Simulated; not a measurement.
# Timings for C3H4ClN3: r²SCAN, CCSD(T) and more

C3H4ClN3 (SMILES Nn1cnc(Cl)c1) has 11 atoms, and is taken here as neutral and with spin multiplicity 1. A run at the CCSD(T)/def2-SVP level (122 basis functions) took 26 s, on 2 threads of an Arm Neoverse V1. Every run below took under a minute.

Neighbour distances include: C–Cl 1.73 Å, N–N 1.40 Å, C–N 1.32 to 1.39 Å, C–C 1.39 Å. Single points, computed with an electronic-structure code. Hardware for each run: 2 threads of an Arm Neoverse V1.

| Method | Basis | Energy (hartree) | Correlation energy (hartree) | Wall time | Notes |
| --- | --- | --- | --- | --- | --- |
| MP2 | def2-TZVPP (284 functions) | −740.11211 | −1.27512 | 11 s | 11 frozen orbitals |
| CCSD(T) | def2-SVP (122 functions) | −739.45813 | −1.09723 | 26 s | 11 frozen orbitals |

No cost ratio is given, since the runs differ in settings.

Another geometry was used too. Neighbour distances include: C–Cl 1.70 Å, N–N 1.39 Å, C–N 1.30 to 1.37 Å, C–C 1.37 Å. Single point, computed with an electronic-structure code. Settings: def2-SVP (122 functions); no search from other starts. r²SCAN-D4 took 2.7 s on 2 threads of an Arm Neoverse V1. Result: energy −740.60133 hartree, HOMO–LUMO gap 5.18 eV.

The CCSD(T)/def2-SVP run was launched with `dft run input.yaml --threads 2 --pin off --max-ram 5220MiB --events-out events.jsonl --progress --plain --runs-dir runs`.

Each time is the wall time of a single run on a host shared with other jobs, which makes it rough. The times of the program are those of a development build of December 2026. Unless noted, its times include a search for a lower state from other starts. The results hold for the settings shown, and need not be converged.
